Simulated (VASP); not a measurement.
# BP (F-43m) in VASP: further runs, part 2 of 2

VASP 6.6.1. The steps go on from the part before.

## 4. Dielectric tensor, PBE

Contents of INCAR:

```
SYSTEM = BP
  PREC = Accurate
  ENCUT = 520
  EDIFF = 1E-8
  ISMEAR = 0
  SIGMA = 0.01
  LREAL = .False.
  LASPH = .True.
  NELM = 60
  ALGO = Normal
  ISIF = 2
  LWAVE = .False.
  LCHARG = .False.
  GGA = PE
  LEPSILON = .True.
```

Contents of KPOINTS:

```
Automatic mesh
0
Gamma
  10 10 10
  0 0 0
```

Contents of POSCAR:

```
BP
1.0
    0.0000000000      2.2690000000      2.2690000000
    2.2690000000      0.0000000000      2.2690000000
    2.2690000000      2.2690000000      0.0000000000
P B
1 1
Direct
    0.7500000000      0.7500000000      0.7500000000
    0.0000000000      0.0000000000      0.0000000000
```

Potentials or basis: VASP PAW PBE potentials, release 64 (P, B).

The run is started by

```
$ cat potpaw_PBE.64/P/POTCAR potpaw_PBE.64/B/POTCAR > POTCAR
$ mpirun -np 1 vasp_std > vasp.out
```

OUTCAR:

```text
SYSTEM = BP
   PREC = Accurate
   ENCUT = 520
   EDIFF = 1E-8
   ISMEAR = 0
   LREAL = .False.
   LASPH = .True.
   NELM = 60
   ISIF = 2
   GGA = PE
   LEPSILON = .True.

 ion  position               nearest neighbor table
   1  0.750  0.750  0.750-   2 1.97   2 1.97   2 1.97   2 1.97
   2  0.000  0.000  0.000-   1 1.97   1 1.97   1 1.97   1 1.97

  LATTYP: Found a face centered cubic cell.
 ALAT       =     4.5380000000

  Lattice vectors:

 A1 = (   0.0000000000,   2.2690000000,   2.2690000000)
 A2 = (   2.2690000000,   0.0000000000,   2.2690000000)
 A3 = (   2.2690000000,   2.2690000000,   0.0000000000)

Analysis of symmetry for initial positions (statically):
=====================================================================
 Subroutine PRICEL returns:
 Original cell was already a primitive cell.

 Routine SETGRP: Setting up the symmetry group for a
 face centered cubic supercell.

[... 484 lines left out ...]

 Free energy of the ion-electron system (eV)
  ---------------------------------------------------
  ---------------------------------------------------
  free energy    TOTEN  =        -0.57141256 eV

  energy without entropy =       -0.57141256

------------------------ aborting loop because EDIFF is reached ----------------------------------------

 PIEZOELECTRIC TENSOR FIELD DIRECTION 3  (e Angst)
 -----------------------------------------------------------------------------
    -0.00059 -0.16096  0.00000           ( -0.00000 -0.07699  0.00000)
    -0.16096 -0.00059  0.00000           ( -0.07699 -0.00000  0.00000)
     0.00000  0.00000  0.00007           (  0.00000  0.00000 -0.00000)

 PIEZOELECTRIC TENSOR FIELD DIRECTION 3  (C/m^2)
 -----------------------------------------------------------------------------
    -0.00040 -0.11038  0.00000
    -0.11038 -0.00040  0.00000
     0.00000  0.00000  0.00005

 MACROSCOPIC STATIC DIELECTRIC TENSOR (including local field effects in DFT)
 ------------------------------------------------------
           9.270919     0.000000     0.000000
          -0.000000     9.270919     0.000000
          -0.000000     0.000000     9.270919
 ------------------------------------------------------

 PIEZOELECTRIC TENSOR (including local field effects)  for field in x, y, z        (e  Angst)
          XX          YY          ZZ          XY          YZ          ZX
  --------------------------------------------------------------------------------
  x     0.00000    -0.00000    -0.00000     0.00000    -0.15680     0.00000
  y     0.00000    -0.00000     0.00000     0.00000     0.00000    -0.15680
  z     0.00000    -0.00000     0.00000    -0.15680     0.00000     0.00000

 PIEZOELECTRIC TENSOR (including local field effects)  for field in x, y, z        (C/m^2)
          XX          YY          ZZ          XY          YZ          ZX
  --------------------------------------------------------------------------------
  x     0.00000    -0.00000    -0.00000     0.00000    -0.10753     0.00000
  y     0.00000    -0.00000     0.00000     0.00000     0.00000    -0.10753
  z     0.00000    -0.00000     0.00000    -0.10753     0.00000     0.00000

 BORN EFFECTIVE CHARGES (including local field effects) (in |e|, cummulative output)
 ---------------------------------------------------------------------------------
 ion    1
    1     0.49426     0.00000     0.00000
    2     0.00000     0.49426     0.00000
    3     0.00000     0.00000     0.49426
 ion    2
    1    -0.49426    -0.00000    -0.00000
    2     0.00000    -0.49426     0.00000
    3     0.00000     0.00000    -0.49426
```

OSZICAR:

```text
N       E                     dE             d eps       ncg     rms          rms(c)
DAV:   1     0.105736102336E+02    0.10574E+02   -0.41223E+03   760   0.900E+02
DAV:   2    -0.133860407828E+02   -0.23960E+02   -0.23137E+02  1232   0.113E+02
[... 12 lines left out ...]
RMM:   5    -0.571032850707E+00   -0.66211E-02   -0.29149E-04  4424   0.141E-01    0.180E-02
RMM:   6    -0.571191407668E+00   -0.15856E-03   -0.46317E-06  4656   0.186E-02    0.944E-03
RMM:   7    -0.571391577099E+00   -0.20017E-03   -0.21193E-06  4535   0.121E-02    0.619E-04
RMM:   8    -0.571410355694E+00   -0.18779E-04   -0.13662E-07  4833   0.998E-04    0.297E-04
RMM:   9    -0.571411683254E+00   -0.13276E-05   -0.14556E-08  4663   0.704E-04    0.121E-04
RMM:  10    -0.571412639886E+00   -0.95663E-06    0.95189E-09  3756   0.775E-05    0.236E-05
RMM:  11    -0.571412560122E+00    0.79764E-07   -0.59700E-09  3021   0.727E-05    0.230E-06
```

stdout:

```text
POSCAR found type information on POSCAR P B
 POSCAR found :  2 types and       2 ions
 scaLAPACK will be used
 LDA part: xc-table for (Slater+PW92), standard interpolation
 POSCAR, INCAR and KPOINTS ok, starting setup
 FFT: planning ... GRIDC
 FFT: planning ... GRID_SOFT
 FFT: planning ... GRID
 WAVECAR not read
 entering main loop
 Linear response reoptimize wavefunctions to high precision
 Linear response G [H, r] |phi>, progress :
  Direction:   1
 Linear response G [H, r] |phi>, progress :
  Direction:   2
 Linear response G [H, r] |phi>, progress :
  Direction:   3
 Linear response to external field (no local field effect), progress :
  Direction:   1
 dielectric tensor                  component  1 :    11.779     5.790     1.208
 Linear response to external field (no local field effect), progress :
  Direction:   2
 dielectric tensor                  component  2 :     5.791    11.710    -1.431
 Linear response to external field (no local field effect), progress :
  Direction:   3
 dielectric tensor                  component  3 :     1.205    -1.431     5.361
 Linear response to external field, progress :
  Direction:   1
 dielectric tensor                  component  1 :     9.271     2.254     1.413
 Linear response to external field, progress :
  Direction:   2
 dielectric tensor                  component  2 :     1.992     9.271     1.326
 Linear response to external field, progress :
  Direction:   3
 dielectric tensor                  component  3 :     1.607     2.061     9.271
 Born effective charges drift removed
```

Run time: 50 s. Hardware: 1 thread of Intel Xeon 6975P-C (Granite Rapids), shared host; peak memory 0.2 GiB.

What came out:

```yaml
Band_gap_on_the_k_mesh: 1.24 eV (least direct gap 3.40 eV)
Electronic_dielectric_tensor_diagonal: 9.27
Born_charges_mean_of_the_diagonal: P +0.49; B -0.49 e
```

Electronic dielectric tensor:
```
9.27 0.00 0.00
0.00 9.27 0.00
0.00 0.00 9.27
```

Born effective charge tensors (e):
atom 1, P
```
0.49 0.00 0.00
0.00 0.49 0.00
0.00 0.00 0.49
```
atom 2, B
```
-0.49  0.00  0.00
 0.00 -0.49  0.00
 0.00  0.00 -0.49
``` A hybrid or GW would open this gap; PBE tends to underestimate it.

## 5. Elastic constants, PBEsol

Contents of INCAR:

```
ALGO = Normal ; EDIFF = 1E-8
ENCUT = 600 ; GGA = PS
IBRION = 6 ; ISIF = 3
ISMEAR = 0 ; LASPH = True
LCHARG = False ; LREAL = False
LWAVE = False ; NELM = 80
NFREE = 2 ; NSW = 1
POTIM = 0.015 ; PREC = Accurate
SIGMA = 0.01
```

Contents of KPOINTS:

```
k-points
0
Gamma
  8 8 8
```

POSCAR is that of step 4.

Potentials or basis: VASP PAW PBE potentials, release 64 (P, B).

The run is started by

```
$ cat potpaw_PBE.64/P/POTCAR potpaw_PBE.64/B/POTCAR > POTCAR
$ mpirun -np 1 vasp_std > vasp.out
```

OUTCAR:

```text
EDIFF = 1E-8
   ENCUT = 600
   GGA = PS
   IBRION = 6
   ISIF = 3
   ISMEAR = 0
   LASPH = True
   LREAL = False
   NELM = 80
   NFREE = 2
   NSW = 1
   POTIM = 0.015
   PREC = Accurate

 ion  position               nearest neighbor table
   1  0.750  0.750  0.750-   2 1.97   2 1.97   2 1.97   2 1.97
   2  0.000  0.000  0.000-   1 1.97   1 1.97   1 1.97   1 1.97

  LATTYP: Found a face centered cubic cell.
 ALAT       =     4.5380000000

  Lattice vectors:

 A1 = (   0.0000000000,   2.2690000000,   2.2690000000)
 A2 = (   2.2690000000,   0.0000000000,   2.2690000000)
 A3 = (   2.2690000000,   2.2690000000,   0.0000000000)

Analysis of symmetry for initial positions (statically):
=====================================================================
 Subroutine PRICEL returns:
 Original cell was already a primitive cell.

 Routine SETGRP: Setting up the symmetry group for a
 face centered cubic supercell.

 Subroutine GETGRP returns: Found 24 space group operations
 (whereof 24 operations were pure point group operations)
 out of a pool of 48 trial point group operations.

The static configuration has the point symmetry T_d .

Analysis of symmetry for dynamics (positions and initial velocities):
[... 631 lines left out ...]
  -------------------------------------------------------------------------------------
  Total       -0.2671943     -0.2633537     -0.2633537      0.0000000      0.1121397      0.0000000
  in kB      -18.3233245    -18.0599465    -18.0599465      0.0000000      7.6901786      0.0000000
  external PRESSURE =     -18.1477392 kB  Pullay stress =       0.0000000 kB
[... 17 lines left out ...]
  FREE ENERGIE OF THE ION-ELECTRON SYSTEM (eV)
  ---------------------------------------------------
  free  energy   TOTEN  =       -13.6697000774 eV

  energy  without entropy=      -13.6697000774  energy(sigma->0) =      -13.66970008

 INTERNAL STRAIN TENSORS FROM STRAINED CELLS
 ============================================

 INTERNAL STRAIN TENSOR FOR ION    1 for displacements in x,y,z  (eV/Angst):
          X           Y           Z          XY          YZ          ZX
  --------------------------------------------------------------------------------
  x     0.00000    -0.00000     0.00000     0.00000     7.47651     0.00000
  y    -0.00000     0.00000     0.00000     0.00000    -0.00000     7.47645
  z    -0.00000    -0.00000     0.00000     7.47584    -0.00000    -0.00000

 INTERNAL STRAIN TENSORS FROM DISPLACED ATOMS
 ============================================

 INTERNAL STRAIN TENSOR FOR ION    1 for displacements in x,y,z  (eV/Angst):
          X           Y           Z          XY          YZ          ZX
  --------------------------------------------------------------------------------
  x     0.00000     0.00000     0.00000     0.00000     7.47156     0.00000
  y    -0.00000     0.00000    -0.00000     0.00000     0.00000     7.47156
  z     0.00000     0.00000     0.00000     7.47156     0.00000     0.00000

 INTERNAL STRAIN TENSOR FOR ION    2 for displacements in x,y,z  (eV/Angst):
          X           Y           Z          XY          YZ          ZX
  --------------------------------------------------------------------------------
  x    -0.00000    -0.00000    -0.00000     0.00000    -7.48090     0.00000
  y     0.00000     0.00000     0.00000     0.00000     0.00000    -7.48090
  z    -0.00000    -0.00000    -0.00000    -7.48090     0.00000     0.00000

 Eigenvectors and eigenvalues of the dynamical matrix
 ----------------------------------------------------

   1 f  =   24.026725 THz   150.964364 2PiTHz  801.445271 cm-1    99.366505 meV
             X         Y         Z           dx          dy          dz
      3.403500  3.403500  3.403500     0.000000    0.508645    0.000000
      0.000000  0.000000  0.000000     0.000000   -0.860976    0.000000
[... 21 lines left out ...]
   6 f/i=    0.000251 THz     0.001576 2PiTHz    0.008369 cm-1     0.001038 meV
             X         Y         Z           dx          dy          dz
      3.403500  3.403500  3.403500     0.000000    0.000000    0.860976
      0.000000  0.000000  0.000000     0.000000    0.000000    0.508645

--------------------------------------------------------------------------------------------------------

 ELASTIC MODULI CONTR FROM IONIC RELAXATION (kBar)
 Direction    XX          YY          ZZ          XY          YZ          ZX
 --------------------------------------------------------------------------------
 XX          -0.0000     -0.0000     -0.0000     -0.0000     -0.0000      0.0000
 YY          -0.0000     -0.0000     -0.0000     -0.0000     -0.0000     -0.0000
 ZZ          -0.0000     -0.0000     -0.0000     -0.0000     -0.0000      0.0000
 XY          -0.0000     -0.0000     -0.0000   -202.4960      0.0000      0.0000
 YZ          -0.0000     -0.0000     -0.0000      0.0000   -202.4960      0.0000
 ZX           0.0000     -0.0000      0.0000      0.0000      0.0000   -202.4960
 --------------------------------------------------------------------------------

 TOTAL ELASTIC MODULI (kBar)
 Direction    XX          YY          ZZ          XY          YZ          ZX
 --------------------------------------------------------------------------------
 XX        3392.2690    766.6179    766.6179     -0.0000     -0.0000     -0.0000
 YY         766.6179   3392.2690    766.6179     -0.0000     -0.0000     -0.0000
 ZZ         766.6179    766.6179   3392.2690      0.0000     -0.0000      0.0000
 XY          -0.0000     -0.0000      0.0000   1844.2797      0.0000      0.0000
 YZ          -0.0000     -0.0000     -0.0000      0.0000   1844.2797      0.0000
 ZX          -0.0000     -0.0000      0.0000      0.0000      0.0000   1844.2797
 --------------------------------------------------------------------------------
```

stdout:

```text
POSCAR found type information on POSCAR P B
 POSCAR found :  2 types and       2 ions
 scaLAPACK will be used
 -----------------------------------------------------------------------------
|                                                                             |
|                                                                             |
|     You enforced a specific xc type in the INCAR file but a different       |
|     I HOPE YOU KNOW WHAT YOU ARE DOING!                                     |
[... 32 lines left out ...]
 Finite differences progress:
 bond charge predicted
 Finite differences progress:
 bond charge predicted
 Finite differences progress:
 bond charge predicted
 Finite differences progress:
 bond charge predicted
 Finite differences progress:
 bond charge predicted
 Finite differences progress:
 bond charge predicted
 Finite differences progress:
```

It took 2.2 min on 1 thread of Intel Xeon 6975P-C (Granite Rapids), shared host; peak memory 0.22 GiB.

What came out:

* Elastic constants C11, C12, C44: 337, 75, 184 GPa
* Voigt bulk modulus: 162 GPa
* Highest phonon frequency at Γ, LO-TO splitting left out: 801 cm⁻¹

Phonon frequencies in cm⁻¹ (negative: imaginary):
| q point | frequencies |
| --- | --- |
| (0.000, 0.000, 0.000) | 0 0 0 801 801 801 |

Elastic tensor in Voigt notation (GPa, in the Cartesian axes of the cell as first typed):
```
337  75  75   0   0   0
 75 337  75   0   0   0
 75  75 337   0   0   0
  0   0   0 184   0   0
  0   0   0   0 184   0
  0   0   0   0   0 184
```

Clamped-ion elastic tensor (GPa):
```
337  75  75   0   0   0
 75 337  75   0   0   0
 75  75 337   0   0   0
  0   0   0 205   0   0
  0   0   0   0 205   0
  0   0   0   0   0 205
```

Pressure term: the cell is under a tension of 1.8 GPa (a pressure of −1.8 GPa), the mean of the first three numbers on the first "in kB" line of OUTCAR. That line isn't among those quoted here. With IBRION = 6, VASP's tables follow a convention in which the nine constants of the upper-left block (C11, C12, …, C33) lack the cell's pressure, while stability, moduli and sound speeds follow from the slopes of stress against strain, which include it. So 1.8 GPa was taken from those nine, and the others, such as C44, are unchanged. That makes C11 337 GPa in place of 339, and the Voigt bulk modulus 162 GPa in place of 164. The table in the OUTCAR excerpt is as VASP printed it.

Caveat: the cell is under stress, which shifts elastic constants; the PAW data sets were made with another functional, which shifts forces and pressure a little.

## 6. The runs side by side

| task | level | k mesh | cutoff (eV) | smearing | tolerance level | purpose | route | dipole correction | ions in elastic constants | gap on the mesh (eV) |
| --- | --- | --- | --- | --- | --- | --- | --- | --- | --- | --- |
| band structure | LMBJ | 7 × 7 × 7 | 370 | gaussian 0.03 eV | tight | bands | KPOINTS_OPT | - | - | 2.04 |
| band structure | LMBJ | 10 × 10 × 10 | 510 | gaussian 0.03 eV | tight | bands | KPOINTS_OPT | - | - | 2.04 |
| dielectric tensor | PBE | 10 × 10 × 10 | 520 | gaussian 0.01 eV | - | - | - | no | - | 1.24 |
| elastic constants | PBEsol | 8 × 8 × 8 | 600 | gaussian 0.01 eV | - | - | - | no | relaxed | - |

Alike in all rows: potentials or basis VASP PAW PBE potentials, release 64 (P, B); no spin polarisation; cell as given.

On the cell as given the gap runs from 1.24 eV (PBE) to 1.75 eV (LMBJ); the meshes differ, which moves gaps too.

Caveats: the PAW data sets were made with another functional, which shifts forces and pressure a little (at least some runs); the mesh misses the band edges, which the band path finds closer together (at least some runs); the cutoff is under 1.25 times the usual one of these potentials, so pressure, stress and relaxed cells hold a basis-set (Pulay) error (at least some runs); the cell is under stress, which shifts elastic constants (at least some runs).

Total energies depend on the potentials used, so only differences within one code and one set of settings carry meaning.
